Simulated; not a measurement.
# Li9N3: results and run times by method

Li9N3 has 12 atoms, and is taken here as neutral and with spin multiplicity 3, which need not be its ground state. A run at the MP2/def2-TZVP level (219 basis functions) needed 21 s, on 4 threads of an Arm Neoverse V2. Every run below took under a minute.

Neighbour distances: N–N 1.13 Å, Li–N 1.86 to 2.10 Å, Li–Li 2.46 to 3.14 Å. Single points, run with an electronic-structure code. Settings: def2-TZVP (219 functions); unrestricted; no search from other starts. Hardware for each run: 4 threads of an Arm Neoverse V2.
- PBE-D4 (started from an earlier run): 13 s; energy −231.71804 hartree
- r²SCAN-D4 (started from an earlier run): 28 s; energy −231.95770 hartree
- PBE0-D4: 15 s; energy −231.73134 hartree
- MP2 (3 frozen orbitals; also forces): 21 s; energy −231.48930 hartree, correlation energy −0.96297 hartree

No ratio to PBE-D4 is drawn for r²SCAN-D4, PBE0-D4 or MP2, because of different settings or a start from an earlier run. ⟨S²⟩ of the unrestricted determinant reaches 3.23, against 2.00 for a pure spin state.

The MP2 run was launched with `dft run in.yaml --threads 4 --pin off --events-out ev --progress --plain --max-ram 4787MiB`.

Each time is the wall time of a single run on a host shared with other jobs, which makes it rough. The program was a development build of December 2026, and later builds may differ in speed. The results hold for the settings shown, and need not be converged.
